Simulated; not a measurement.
# What PBE and PBE0 cost for C3H3FS

C3H3FS (SMILES CC(F)=C=S) has 8 atoms, and is taken here as neutral and with spin multiplicity 1. A geometry optimisation at the PBE0-D4/def2-SVPD level (134 basis functions) took 2.3 min, on 1 thread of an Intel Xeon at 2.5 GHz (Skylake/Cascade Lake).

Neighbour distances at the start: C–S 1.57 Å, C–F 1.37 Å, C–C 1.33 to 1.49 Å, C–H 1.10 to 1.11 Å. Geometry optimisations, computed with an electronic-structure code. Settings: def2-SVPD (134 functions).

| Method | Energy (hartree) | Dipole (D) | Wall time | Hardware |
| --- | --- | --- | --- | --- |
| PBE-D4 | −613.42253 | 1.79 | 35 s | 1 thread, Intel Xeon at 2.5 GHz (Skylake/Cascade Lake) |
| HF | −611.96986 | 2.10 | 72 s | 1 thread, Arm Neoverse N1 |
| PBE0-D4 | −613.45417 | 1.83 | 2.3 min | 1 thread, Intel Xeon at 2.5 GHz (Skylake/Cascade Lake) |

No ratio to PBE-D4 is drawn for PBE0-D4, because of possibly different numbers of steps.

The PBE0-D4 run was launched with `dft run input.yaml --threads 1 --pin off --max-ram 2560MiB --backend cpu --events-out ev --progress --plain --runs-dir out`.

Times are wall-clock times, each measured once on a host shared with other jobs, which makes it rough. The program was a development build of December 2026, and later builds may differ in speed. Unless noted, its times include a search for a lower state from other starts. The results hold for the settings shown, and need not be converged.
